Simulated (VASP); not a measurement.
# Timings for TaMo2C3: PBE and r²SCAN

The system is a crystal of composition TaMo2C3. A run at the r²SCAN level (6 atoms, 6×6×12 k mesh) took 4.3 min in VASP, with 1 MPI rank on an Intel Xeon. Every run below took under five minutes.

Cell: 6 atoms, space group P-62m, edges of 5.125, 5.125 and 2.844 Å, angles of 90°, 90° and 120°, 10.78 Å³ per atom. Single points with forces, stress and fields on a grid, computed with VASP 6.6.1. Settings: a 6×6×12 k mesh; no spin polarisation.
- PBE (plane waves to 600 eV with PAW (C, Mo_sv, Ta_pv)): 92 s with 1 MPI rank on an AMD EPYC (Zen 5); no gap, pressure 0.4 GPa, largest force 0.023 eV/Å
- r²SCAN (plane waves to 660 eV with PAW (C, Mo_sv, Ta_pv)): 4.3 min with 1 MPI rank on an Intel Xeon; no gap, pressure −1.4 GPa, largest force 0.038 eV/Å

No ratio is drawn from the two times, since the runs differ in hardware and settings. The time of r²SCAN includes a first step with PBE, which took 69 s.

Each step of the r²SCAN run was launched with `mpirun -np 1 vasp_std > vasp.out`.

Each time is the wall time of a single run on a shared host, where other jobs can slow it. The results hold for the settings shown, and need not be converged.
